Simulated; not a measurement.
# How long does CCSD(T) take for WHO2ClF2?

WHO2ClF2 has 7 atoms, and is taken here as neutral and with spin multiplicity 1. A run at the CCSD(T)/def2-SVP level (111 basis functions) finished in 35 s, on 2 threads of an Arm Neoverse V1. Every run below took under a minute.

Neighbour distances: W–Cl 3.14 Å, W–F 1.86 Å, W–O 1.69 to 1.70 Å, Cl–H 1.29 Å. Single points, computed with an electronic-structure code. Settings: core potential. Each run used 2 threads of an Arm Neoverse V1.

| Method | Basis | Energy (hartree) | Correlation energy (hartree) | Wall time | Notes |
| --- | --- | --- | --- | --- | --- |
| MP2 | def2-TZVPP (236 functions) | −877.12965 | −1.70152 | 11 s | 9 frozen orbitals |
| CCSD(T) | def2-SVP (111 functions) | −876.08013 | −1.29583 | 35 s | 9 frozen orbitals |

No cost ratio is given, since the runs differ in settings.

The CCSD(T)/def2-SVP run was launched with `dft run input.yaml --threads 2 --pin off --max-ram 5220MiB --events-out events.jsonl --progress --plain --runs-dir runs`.

Each time is the wall time of a single run on a shared host, where other jobs can slow it. The program was a development build of December 2026, and later builds may differ in speed. Unless noted, its times include a search for a lower state from other starts. Results belong to these settings; their convergence is not shown here.
